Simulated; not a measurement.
AlSiH5O2 at 11 levels of theory: results, times and hardware

AlSiH5O2 (SMILES O[SiH](O)[AlH2]) has 9 atoms, and is taken here as neutral and with spin multiplicity 1. A run at the CCSD(T)/def2-TZVPP level (216 basis functions) took 69 s, on 2 threads of an AMD EPYC 7B13 (Zen 3). Every run below took under five minutes.

Neighbour distances include: Al–Si 2.48 Å, Si–O 1.66 Å, Si–H 1.48 Å, Al–H 1.59 to 1.60 Å. Single points, computed with an electronic-structure code. Each run used 2 threads of an AMD EPYC 7B13 (Zen 3).

Method     Basis                       Energy (hartree)  Correlation energy (hartree)  HOMO–LUMO gap (eV)  Dipole (D)  Wall time  Notes
BLYP-D4    def2-TZVPP (216 functions)  −685.51800        –                             3.05                –           2.3 s
revPBE-D4  def2-TZVPP (216 functions)  −685.38198        –                             3.09                –           2.3 s
B97M-V     def2-TZVPP (216 functions)  −685.35751        –                             3.39                –           8.0 s
r²SCAN-D4  def2-TZVPP (216 functions)  −685.40460        –                             3.51                2.31        4.6 s      also forces
HSE06-D4   def2-TZVPP (216 functions)  −685.11651        –                             4.16                –           3.2 s
PBE0-D4    def2-TZVPP (216 functions)  −685.13649        –                             4.92                –           2.8 s
ωB97X-V    def2-TZVPP (216 functions)  −685.39495        –                             9.09                –           8.0 s
PBE-QIDH   def2-TZVPP (216 functions)  −684.94012        –                             –                   –           6.0 s      12 frozen orbitals
MP2        def2-QZVPP (404 functions)  −684.41553        −0.73836                      –                   –           18 s       12 frozen orbitals
RPA@PBE    def2-TZVPP (216 functions)  −684.72984        −1.13418                      –                   –           6.0 s      12 frozen orbitals
CCSD(T)    def2-TZVPP (216 functions)  −684.39428        −0.74126                      –                   –           69 s       12 frozen orbitals

At the same numerical settings on the same kind of machine, PBE-QIDH/def2-TZVPP took about 2.7 times as long as BLYP-D4/def2-TZVPP, RPA@PBE/def2-TZVPP about 2.7 times and CCSD(T)/def2-TZVPP about 30 times. No ratio to BLYP-D4/def2-TZVPP is drawn for r²SCAN-D4/def2-TZVPP or MP2/def2-QZVPP, since the runs differ in settings.

The CCSD(T)/def2-TZVPP run was launched with:
    dft run in.yaml --threads 2 --pin off --events-out ev --progress --plain --max-ram 4352MiB

Each time is the wall time of a single run on a host shared with other jobs, which makes it rough. The times of the program are those of a development build of December 2026. Unless noted, its times include a search for a lower state from other starts. Results belong to these settings; their convergence is not shown here.
